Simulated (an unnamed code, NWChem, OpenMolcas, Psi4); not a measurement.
CH4F2NSi at 14 levels of theory: results, times and hardware

CH4F2NSi (SMILES [CH2][Si](N)(F)F) has 9 atoms, and is taken here as neutral and with spin multiplicity 2. A run at the CCSD(T)/def2-SVP level (94 basis functions) finished in 61 s in the unnamed code, on 1 thread of an Arm Neoverse V1.

Neighbour distances include: Si–F 1.62 to 1.63 Å, Si–N 1.70 Å, Si–C 1.83 Å, N–H 1.01 to 1.02 Å. Single points, computed with the unnamed code. Settings: def2-SVP (94 functions); unrestricted. Hardware for each run: 1 thread of an Arm Neoverse V1.

Method     Energy (hartree)  Correlation energy (hartree)  Wall time  Notes
PBE        −583.76418        –                             4.5 s
SVWN5      −580.97987        –                             2.2 s
r²SCAN     −584.07109        –                             11 s
HF         −582.26801        –                             1.9 s
CAM-B3LYP  −584.14436        –                             6.9 s
PBE0-D4    −583.81379        –                             6.0 s
ωB97M-V    −584.11854        –                             27 s
B2PLYP     −583.85759        –                             6.9 s      9 frozen orbitals
MP2        −583.00962        −0.74161                      2.4 s      9 frozen orbitals
RPA@PBE    −583.37011        −1.14779                      8.1 s      9 frozen orbitals
CCSD(T)    −583.05948        −0.79147                      61 s       9 frozen orbitals

No ratio to PBE is drawn for the higher levels, because of different settings or searches for a lower state. MP2 gives 94 % of the correlation energy of CCSD(T).

Another geometry was used too. Neighbour distances include: Si–F 1.59 Å, Si–N 1.69 Å, Si–C 1.82 Å, N–H 1.01 Å. Single points, run with OpenMolcas 26.06. Settings: def2-SVP (94 functions); unrestricted. Each one ran with 1 thread of an Intel Xeon Platinum 8375C (Ice Lake).

Method  Energy (hartree)  Dipole (D)  Notes
PBE     −583.76063        2.47        also forces
r²SCAN  −584.06948        2.55
HF      −582.26888        2.82        also forces
B3LYP   −584.24615        2.57        also forces

At the same numerical settings on the same kind of machine, B3LYP took about as long as PBE. No ratio to PBE is drawn for r²SCAN, since the runs differ in settings.

The geometry is the same as just above. Single points, computed with Psi4 1.11. Settings: def2-SVP (94 functions); unrestricted.

Method        Energy (hartree)  Correlation energy (hartree)  Dipole (D)  Hardware                                                Notes
TPSSh-D3(BJ)  −584.24670        –                             2.52        1 thread, Intel Xeon 6975P-C (Granite Rapids)           density fitting
MP2           −583.00750        −0.73885                      –           1 thread, Intel Xeon at 2.5 GHz (Skylake/Cascade Lake)  9 frozen orbitals; density fitting; density fitting for correlation
MP3           −583.03177        −0.76289                      –           1 thread, Intel Xeon Platinum 8259CL (Cascade Lake)     9 frozen orbitals

No ratio to TPSSh-D3(BJ) is drawn for MP2 or MP3, since the runs differ in hardware and settings. A busy host probably lengthened the run of MP2.

The geometry is the same as just above. Single points with forces, computed with NWChem 7.3.0. Settings: def2-SVP (94 functions); unrestricted. Hardware for each run: 1 thread of an Intel Xeon Platinum 8488C (Sapphire Rapids).

Method  Energy (hartree)  Correlation energy (hartree)  Dipole (D)  Notes
PBE     −583.76063        –                             2.47
HF      −582.26888        –                             2.82
B3LYP   −584.24615        –                             2.57
MP2     −583.00784        −0.73895                      –           9 frozen orbitals

With matching settings and hardware, B3LYP took about as long as PBE. No ratio to PBE is drawn for MP2, since the runs differ in settings.

The CCSD(T) run was launched with:
    dft run molecule.yaml --threads 1 --pin off --max-ram 3480MiB --events-out events.jsonl --progress --plain --runs-dir runs

Each time is the wall time of a single run on a host shared with other jobs, which makes it rough. The times of the unnamed code are those of a development build of December 2026. Unless noted, its times include a search for a lower state from other starts. Results belong to these settings; their convergence is not shown here.
